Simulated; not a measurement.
# Timings for C8Ta: PBE, CCSD(T) and more

C8Ta has 9 atoms, and is taken here with a charge of +1 and with spin multiplicity 5, which need not be its ground state. A run at the CCSD(T)/def2-SVP level (144 basis functions) needed 3.6 min, on 4 threads of an Arm Neoverse V2, building on an earlier run. Every run below took under five minutes.

Neighbour distances: Ta–C 1.99 Å, C–C 1.30 to 1.31 Å. Single points, run with an electronic-structure code. Settings: unrestricted; no search from other starts; core potential; started from an earlier run. Hardware for each run: 4 threads of an Arm Neoverse V2.

| Method | Basis | Energy (hartree) | Correlation energy (hartree) | Wall time | Notes |
| --- | --- | --- | --- | --- | --- |
| PBE-D4 | def2-TZVP (288 functions) | −360.98314 | – | 7.0 s |  |
| r²SCAN-D4 | def2-TZVP (288 functions) | −361.15992 | – | 37 s |  |
| BHLYP-D4 | def2-TZVP (288 functions) | −360.95382 | – | 80 s |  |
| PBE0-D4 | def2-TZVP (288 functions) | −360.90062 | – | 29 s |  |
| r²SCANh-D4 | def2-TZVP (288 functions) | −361.10637 | – | 52 s |  |
| MP2 | def2-TZVP (288 functions) | −360.05304 | −1.24694 | 16 s | 8 frozen orbitals |
| CCSD(T) | def2-SVP (144 functions) | −359.67697 | −1.22353 | 3.6 min | 8 frozen orbitals |

No ratio to PBE-D4/def2-TZVP is drawn for the higher levels, because of different settings or a start from an earlier run. ⟨S²⟩ of the unrestricted determinant reaches 8.22, against 6.00 for a pure spin state. The T1 diagnostic reaches 0.084, so coupled cluster is less dependable here than usual.

The CCSD(T)/def2-SVP run was launched with `dft run in.yaml --threads 4 --pin off --events-out ev --progress --plain --max-ram 4787MiB`.

Times are wall-clock times, each measured once on a shared host, where other jobs can slow it. The times of the program are those of a development build of December 2026. The results hold for the settings shown, and need not be converged.
